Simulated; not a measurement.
# CHAlBCl at 3 levels of theory: results, times and hardware

CHAlBCl (SMILES [Al][CH]=BCl) has 5 atoms, and is taken here as neutral and with spin multiplicity 1. A run at the CCSD(T)/def2-TZVPP level (160 basis functions) finished in 25 s, on 1 thread of an Intel Xeon Platinum 8488C (Sapphire Rapids). Every run below took under a minute.

Neighbour distances: B–Cl 1.70 Å, Al–C 1.97 Å, B–C 1.38 Å, C–H 1.09 Å. Single points, run with an electronic-structure code. Hardware for each run: 1 thread of an Intel Xeon Platinum 8488C (Sapphire Rapids).

| Method | Basis | Energy (hartree) | Correlation energy (hartree) | HOMO–LUMO gap (eV) | Dipole (D) | Wall time | Notes |
| --- | --- | --- | --- | --- | --- | --- | --- |
| PBE0 | def2-TZVPD (172 functions) | −765.85401 | – | 4.23 | 0.62 | 5.1 s | also forces |
| CCSD(T) | def2-TZVPP (160 functions) | −765.12268 | −0.55455 | – | – | 25 s | 12 frozen orbitals |

No ratio is drawn from the two times, since the runs differ in settings.

Another geometry was used too. Neighbour distances: B–Cl 1.66 Å, Al–C 1.99 Å, B–C 1.39 Å, C–H 1.09 Å. Single point, run with an electronic-structure code. Settings: def2-SVP (69 functions); no search from other starts. r²SCAN-D4 took 1.1 s on 1 thread of an Intel Xeon Platinum 8488C (Sapphire Rapids). Result: energy −765.79099 hartree.

The CCSD(T)/def2-TZVPP run was launched with `dft run input.yaml --threads 1 --pin off --max-ram 2610MiB --events-out events.jsonl --progress --plain --runs-dir runs`.

Times are wall-clock times, each measured once on a host shared with other jobs, which makes it rough. The times of the program are those of a development build of December 2026. Unless noted, its times include a search for a lower state from other starts. The results hold for the settings shown, and need not be converged.
